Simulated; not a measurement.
# The cost of calculations on C7H10N2

C7H10N2 (SMILES CN(N)c1ccccc1) has 19 atoms, and is taken here as neutral and with spin multiplicity 1. A run at the CCSD(T)/def2-TZVPP level (419 basis functions) took 31 s, on one NVIDIA H100 GPU and 2 threads of an AMD EPYC 7R13 (Zen 3). Every run below took under a minute.

Neighbour distances include: N–N 1.39 Å, C–N 1.38 to 1.44 Å, C–C 1.38 to 1.40 Å, N–H 1.01 to 1.02 Å. Single points, computed with an electronic-structure code. Each run used one NVIDIA H100 GPU and 2 threads of an AMD EPYC 7R13 (Zen 3).

| Method | Basis | Energy (hartree) | Correlation energy (hartree) | HOMO–LUMO gap (eV) | Dipole (D) | Wall time | Notes |
| --- | --- | --- | --- | --- | --- | --- | --- |
| LDA | def2-TZVPP (419 functions) | −378.97294 | – | 3.69 | – | 2.3 s |  |
| revPBE-D4 | def2-TZVPP (419 functions) | −382.32288 | – | 3.79 | – | 2.5 s |  |
| B97M-V | def2-TZVPP (419 functions) | −382.37057 | – | 4.18 | – | 4.4 s |  |
| r²SCAN-D4 | def2-TZVPP (419 functions) | −382.15574 | – | 4.08 | 0.74 | 4.0 s | also forces |
| HSE06-D4 | def2-TZVPP (419 functions) | −381.91254 | – | 4.88 | – | 3.8 s |  |
| PBE0-D4 | def2-TZVPP (419 functions) | −381.93505 | – | 5.64 | – | 2.4 s |  |
| r²SCANh-D4 | def2-TZVPP (419 functions) | −382.13769 | – | 4.79 | – | 3.3 s |  |
| PBE-QIDH | def2-TZVPP (419 functions) | −381.85656 | – | – | – | 4.1 s | 9 frozen orbitals |
| MP2 | def2-QZVPP (813 functions) | −381.55295 | −1.64505 | – | – | 7.5 s | 9 frozen orbitals |
| RPA@PBE | def2-TZVPP (419 functions) | −382.26243 | −2.45388 | – | – | 7.0 s | 9 frozen orbitals |
| CCSD(T) | def2-TZVPP (419 functions) | −381.55331 | −1.66198 | – | – | 31 s | 9 frozen orbitals |

No ratio to LDA/def2-TZVPP is drawn for the higher levels, because of different settings or a GPU on a shared host.

The CCSD(T)/def2-TZVPP run was launched with `dft run in.yaml --threads 2 --pin off --events-out ev --progress --plain --max-ram 22528MiB --backend cuda --devices 0, --max-vram 18GiB`.

Each time is the wall time of a single run on a shared host, where other jobs can slow it. Other jobs may have used the GPU too. The times of the program are those of a development build of December 2026. Unless noted, its times include a search for a lower state from other starts. The results hold for the settings shown, and need not be converged.
